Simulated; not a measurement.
# The cost of calculations on Si10H18S

Si10H18S has 29 atoms, and is taken here as neutral and with spin multiplicity 3, which need not be its ground state. A run at the PBE0-D4/def2-SVP level (288 basis functions) needed 65 s, on 4 threads of an Arm Neoverse V1.

Neighbour distances: Si–S 2.17 Å, Si–Si 2.35 to 2.36 Å, S–H 1.37 Å, Si–H 1.51 Å. Single points, run with an electronic-structure code. Settings: def2-SVP (288 functions); unrestricted; no search from other starts. Each one ran with 4 threads of an Arm Neoverse V1.
- PBE-D4 (started from an earlier run): 28 s; energy −3301.19567 hartree
- PBE0-D4: 65 s; energy −3301.51533 hartree

No cost ratio is given, since the runs differ in settings.

The PBE0-D4 run was launched with `dft run in.yaml --threads 4 --pin off --events-out ev --progress --plain --max-ram 6963MiB`.

Each time is the wall time of a single run on a host shared with other jobs, which makes it rough. The times of the program are those of a development build of December 2026. The results hold for the settings shown, and need not be converged.
